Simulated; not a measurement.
# How long does HSE06 take for InSi15C15?

The system is a supercell of composition InSi15C15 with a charge of −1 per cell. A run at the HSE06 level (31 atoms, 1×1×1 shifted k mesh) took 19 s, on one NVIDIA H100 GPU and 2 threads of an AMD EPYC 7R13 (Zen 3), building on an earlier run. Every run below took under a minute.

Cell: 31 atoms, edges of 6.188, 6.188 and 10.129 Å, angles of 90°, 90° and 120°, 10.83 Å³ per atom. Single points with forces, run with an electronic-structure code. Settings: a 1×1×1 shifted k mesh; spin-polarised; total moment held. Each one ran with one NVIDIA H100 GPU and 2 threads of an AMD EPYC 7R13 (Zen 3).

| Method | Basis | Gap (eV) | Largest force (eV/Å) | Net moment (μB) | Wall time | Notes |
| --- | --- | --- | --- | --- | --- | --- |
| PBE | PAW (an earlier set), 550 eV | 0.12 | 0.012 | 2.00 | 1.7 s |  |
| r²SCAN | PAW (an earlier set), 500 eV | 0.57 | 0.175 | 2.00 | 2.2 s |  |
| HSE06 | PAW (an earlier set), 420 eV | – | 0.218 | – | 19 s | started from an earlier run; also populations, field gradients and analysis of states |

No ratio to PBE is drawn for r²SCAN or HSE06, since the runs differ in settings. At one k point in this cell, the results of HSE06 may be off.

Times are wall-clock times, each measured once on a shared host, where other jobs can slow it. Other jobs may have used the GPU too. The times of the program are those of a development build of December 2026. With spin, its times can include a search for a lower state. Gaps lie between the cell's highest filled and lowest empty level on the k mesh. The 1×1×1 mesh is coarse, and a denser one would cost more. The results hold for the settings shown, and need not be converged.
